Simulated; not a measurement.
# What PBE and CCSD(T) cost for CH5SSi

CH5SSi has 8 atoms, and is taken here with a charge of −1 and with spin multiplicity 1. A run at the CCSD(T)/def2-TZVPPD level (221 basis functions) needed 74 s, on 2 threads of an Arm Neoverse V2.

Neighbour distances: C–S 1.62 Å, S–H 1.38 Å, Si–H 1.52 to 1.54 Å, C–H 1.10 Å. No bond of normal length joins SiH3 and CH2S, which come within 2.91 Å. Single points, computed with an electronic-structure code. Settings: def2-TZVPPD (221 functions). Each one ran with 2 threads of an Arm Neoverse V2.

| Method | Energy (hartree) | Correlation energy (hartree) | HOMO–LUMO gap (eV) | Wall time | Notes |
| --- | --- | --- | --- | --- | --- |
| PBE-D4 | −728.35532 | – | – | 2.2 s |  |
| r²SCAN-D4 | −728.64203 | – | – | 4.8 s |  |
| B3LYP-D4 | −728.78010 | – | – | 3.5 s |  |
| PBE0-D4 | −728.40757 | – | 3.02 | 3.0 s |  |
| ωB97M-V | −728.63415 | – | – | 12 s |  |
| CCSD(T) | −727.70463 | −0.58775 | – | 74 s | 11 frozen orbitals |

With matching settings and hardware, r²SCAN-D4 took about 2.2 times as long as PBE-D4, ωB97M-V about 5.2 times and CCSD(T) about 33 times.

The CCSD(T) run was launched with `dft run in.yaml --threads 2 --pin off --events-out ev --progress --plain --max-ram 4352MiB`.

Times are wall-clock times, each measured once on a shared host, where other jobs can slow it. The program was a development build of December 2026, and later builds may differ in speed. Unless noted, its times include a search for a lower state from other starts. Results belong to these settings; their convergence is not shown here.
